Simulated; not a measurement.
# C3H2FSn at 3 levels of theory: results, times and hardware

C3H2FSn (SMILES C=C=[C]=[Sn+][F]) has 7 atoms, and is taken here with a charge of +1 and with spin multiplicity 1. A run at the PBE0/def2-TZVPD level (225 basis functions) finished in 3.3 s, on 2 threads of an Intel Xeon 6975P-C (Granite Rapids). Every run below took under ten seconds.

Neighbour distances: Sn–F 2.05 Å, Sn–C 2.40 Å, C–C 1.26 to 1.33 Å, C–H 1.09 Å. Single points, computed with an electronic-structure code. Each run used 1 thread of an Arm Neoverse V1.

| Method | Basis | Energy (hartree) | Wall time | Notes |
| --- | --- | --- | --- | --- |
| r²SCAN-D4 | def2-SVP (92 functions) | −429.09270 | 3.3 s | no search from other starts; core potential |
| HF | STO-3G (49 functions) | −6174.36370 | 0.68 s |  |

No ratio is drawn from the two times, since the runs differ in settings.

Another geometry was used too. Neighbour distances: Sn–F 1.96 Å, Sn–C 2.15 Å, C–C 1.25 to 1.36 Å, C–H 1.09 Å. Single point, computed with an electronic-structure code. Settings: def2-TZVPD (225 functions); core potential. PBE0 took 3.3 s on 2 threads of an Intel Xeon 6975P-C (Granite Rapids). Result: energy −429.14626 hartree.

The PBE0/def2-TZVPD run was launched with `dft run input.yaml --threads 2 --pin off --max-ram 4350MiB --events-out events.jsonl --progress --plain --runs-dir runs`.

Each time is the wall time of a single run on a host shared with other jobs, which makes it rough. The program was a development build of December 2026, and later builds may differ in speed. Unless noted, its times include a search for a lower state from other starts. The results hold for the settings shown, and need not be converged.
